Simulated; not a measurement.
# How long does CCSD(T) take for C2H7FOSi?

C2H7FOSi (SMILES CO[SiH2]CF) has 12 atoms, and is taken here as neutral and with spin multiplicity 1. A run at the CCSD(T)/def2-TZVPP level (264 basis functions) needed 2.5 min, on 4 threads of an Arm Neoverse V2. Every run below took under five minutes.

Neighbour distances include: Si–O 1.64 Å, Si–C 1.89 Å, C–F 1.40 Å, C–O 1.41 Å. Single points, run with an electronic-structure code. Hardware for each run: 4 threads of an Arm Neoverse V2.

| Method | Basis | Energy (hartree) | Correlation energy (hartree) | HOMO–LUMO gap (eV) | Dipole (D) | Wall time | Notes |
| --- | --- | --- | --- | --- | --- | --- | --- |
| PBE-D4 | def2-TZVPP (264 functions) | −544.68431 | – | 5.99 | 0.33 | 1.9 s | also forces |
| r²SCAN-D4 | def2-TZVPP (264 functions) | −544.96466 | – | 6.73 | 0.37 | 3.8 s | also forces |
| PBE0-D4 | def2-TZVPP (264 functions) | −544.72656 | – | 8.43 | – | 2.3 s |  |
| ωB97M-V | def2-TZVPP (264 functions) | −545.00169 | – | 12.47 | 0.39 | 9.0 s | also forces |
| ωB97X-V | def2-TZVPP (264 functions) | −544.99353 | – | 12.90 | – | 6.5 s |  |
| B2PLYP | def2-TZVPP (264 functions) | −544.82143 | – | – | – | 4.3 s | 9 frozen orbitals |
| MP2 | def2-QZVPP (508 functions) | −544.23978 | −1.02985 | – | – | 18 s | 9 frozen orbitals |
| CCSD(T) | def2-TZVPP (264 functions) | −544.22037 | −1.03171 | – | – | 2.5 min | 9 frozen orbitals |

With matching settings and hardware, r²SCAN-D4/def2-TZVPP took about 2.0 times as long as PBE-D4/def2-TZVPP, and ωB97M-V/def2-TZVPP about 4.6 times. No ratio to PBE-D4/def2-TZVPP is drawn for the other higher levels, since the runs differ in settings.

The CCSD(T)/def2-TZVPP run was launched with `dft run in.yaml --threads 4 --pin off --events-out ev --progress --plain --max-ram 10444MiB`.

Each time is the wall time of a single run on a host shared with other jobs, which makes it rough. The times of the program are those of a development build of December 2026. Unless noted, its times include a search for a lower state from other starts. Results belong to these settings; their convergence is not shown here.
